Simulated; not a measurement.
The cost of calculations on SiPNH8

SiPNH8 has 11 atoms, and is taken here as neutral and with spin multiplicity 1. A geometry optimisation at the CAM-B3LYP-D4/def2-SVP level (90 basis functions) finished in 8.7 s, on 2 threads of an Intel Xeon 6975P-C (Granite Rapids).

Neighbour distances at the start: Si–P 2.21 Å, P–H 1.42 to 1.43 Å, Si–H 1.49 to 1.50 Å, N–H 1.02 to 1.04 Å. No bond of normal length joins SiPH5 and NH3, which come within 2.60 Å. Geometry optimisation, computed with an electronic-structure code. Settings: def2-SVP (90 functions). CAM-B3LYP-D4 took 8.7 s on 2 threads of an Intel Xeon 6975P-C (Granite Rapids). Result: energy −690.13648 hartree, dipole 2.85 D.

Neighbour distances at the start: Si–P 2.21 Å, P–H 1.43 to 1.44 Å, Si–H 1.50 to 1.51 Å, N–H 1.03 to 1.04 Å. No bond of normal length joins SiPH5 and NH3, which come within 2.63 Å. Geometry optimisation, run with an electronic-structure code. Settings: 6-31G* (69 functions). PBE-D4 took 10 s on 1 thread of an Intel Xeon 6975P-C (Granite Rapids). Result: energy −689.96261 hartree, dipole 3.19 D.

The CAM-B3LYP-D4/def2-SVP run was launched with:
    dft run input.yaml --threads 2 --pin off --max-ram 3072MiB --backend cpu --events-out ev --progress --plain --runs-dir out

Each time is the wall time of a single run on a host shared with other jobs, which makes it rough. The program was a development build of December 2026, and later builds may differ in speed. Unless noted, its times include a search for a lower state from other starts. Results belong to these settings; their convergence is not shown here.
